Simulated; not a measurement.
C4H7Al: results and run times by method

C4H7Al has 12 atoms, and is taken here as neutral and with spin multiplicity 1. A run at the r²SCAN-D4/def2-SVP level (109 basis functions) needed 1.8 s, on 2 threads of an Arm Neoverse V2. Every run below took under ten seconds.

Neighbour distances: Al–C 2.11 to 2.21 Å, C–C 1.27 to 1.34 Å, Al–H 1.53 to 1.54 Å, C–H 1.08 to 1.09 Å. No bond of normal length joins C3H3Al and CH4, which come within 2.40 Å. Single points, run with an electronic-structure code. Each one ran with 2 threads of an Arm Neoverse V2.

Method     Basis                     Energy (hartree)  Wall time  Notes
r²SCAN-D4  def2-SVP (109 functions)  −398.53175        1.8 s      no search from other starts
HF         STO-3G (36 functions)     −392.44830        0.14 s

No ratio is drawn from the two times, since the runs differ in settings.

The r²SCAN-D4/def2-SVP run was launched with:
    dft run input.yaml --threads 2 --pin off --max-ram 4350MiB --events-out events.jsonl --progress --plain --runs-dir runs

Times are wall-clock times, each measured once on a shared host, where other jobs can slow it. The times of the program are those of a development build of December 2026. Unless noted, its times include a search for a lower state from other starts. Results belong to these settings; their convergence is not shown here.
